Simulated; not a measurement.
# How long does G₀W₀@PBE take for Ta3N5?

The system is a crystal of composition Ta3N5. A run at the G₀W₀@PBE level (16 atoms, 4×4×2 k mesh) finished in 3.4 min, on 8 threads of an AMD EPYC 9R45 (Zen 5). Every run below took under ten minutes.

Cell: 16 atoms, space group Cmcm, edges of 5.483, 5.483 and 10.297 Å, angles of 90°, 90° and 138.6°, 12.79 Å³ per atom. Single points, computed with an electronic-structure code. Settings: no spin polarisation.

| Method | Basis | k mesh | Gap (eV) | Pressure (GPa) | Largest force (eV/Å) | Wall time | Hardware | Notes |
| --- | --- | --- | --- | --- | --- | --- | --- | --- |
| PBE | PAW, 420 eV | 8×8×4 | 1.27 | 4.4 | 0.195 | 5.1 s | 8 threads, AMD EPYC 9R45 (Zen 5) | also forces, stress and bands on a path |
| r²SCAN | PAW, 500 eV | 8×8×4 | 1.61 | 0.0 | 0.006 | 6.9 s | 8 threads, AMD EPYC 9R45 (Zen 5) | also forces, stress and bands on a path |
| HF | PAW, 420 eV | 4×4×2 | 9.31 | 3.5 | 0.743 | 80 s | 8 threads, AMD EPYC 9R45 (Zen 5) | also forces, stress and bands on a path |
| HSE06 | PAW, 420 eV | 4×4×2 | 2.30 | −1.5 | 0.130 | 63 s | 8 threads, AMD EPYC 9R45 (Zen 5) | also forces, stress and bands on a path |
| HSE06 | PAW, 420 eV | 4×4×2 | 2.30 | −1.5 | 0.129 | 97 s | 1 × NVIDIA H100 + 2 threads, AMD EPYC 7R13 (Zen 3) | also forces, stress and bands on a path |
| PBE0 | PAW, 420 eV | 4×4×2 | 3.00 | −1.4 | 0.133 | 62 s | 8 threads, AMD EPYC 9R45 (Zen 5) | also forces, stress and bands on a path |
| G₀W₀@PBE | PAW, 420 eV | 4×4×2 | 1.78 | – | – | 3.4 min | 8 threads, AMD EPYC 9R45 (Zen 5) | 610 empty bands; screening to 120 eV; contour deformation |

At the same numerical settings on the same kind of machine, PBE0 took about 0.78 times as long as HF. A ratio under one can come from fewer iterations or a quieter host. No ratio to HF is drawn for HSE06 (GPU) or G₀W₀@PBE, since the runs differ in hardware or settings. The 1.78 eV of G₀W₀@PBE is a quasiparticle gap; its starting point has 1.33 eV.

Starting cell: 16 atoms, space group Cmcm, edges of 5.510, 5.510 and 10.339 Å, angles of 90°, 90° and 138.5°, 12.99 Å³ per atom. Relaxations of cell and atoms, computed with an electronic-structure code. Settings: an 8×8×4 k mesh; no spin polarisation. Hardware for each run: 4 threads of an Arm Neoverse V1.

| Method | Basis | Relaxed volume (Å³/atom) | Gap (eV) | Wall time | Notes |
| --- | --- | --- | --- | --- | --- |
| PBE-D3(BJ) | PAW, 420 eV | 12.79 | 1.25 | 3.7 min |  |
| r²SCAN | PAW, 500 eV | 12.78 | 1.61 | 5.0 min | also fields on a grid |

No cost ratio is given, since the runs differ in settings.

The G₀W₀@PBE run was launched with `dft run input.yaml --threads 8 --pin off --max-ram 20275MiB --backend cpu --events-out ev --progress --plain --runs-dir out`.

Each time is the wall time of a single run on a shared host, where other jobs can slow it. Other jobs may have used the GPU too. The times of the program are those of a development build of December 2026. Gaps are read on the k mesh, which can miss the band edges. Results belong to these settings; their convergence is not shown here.
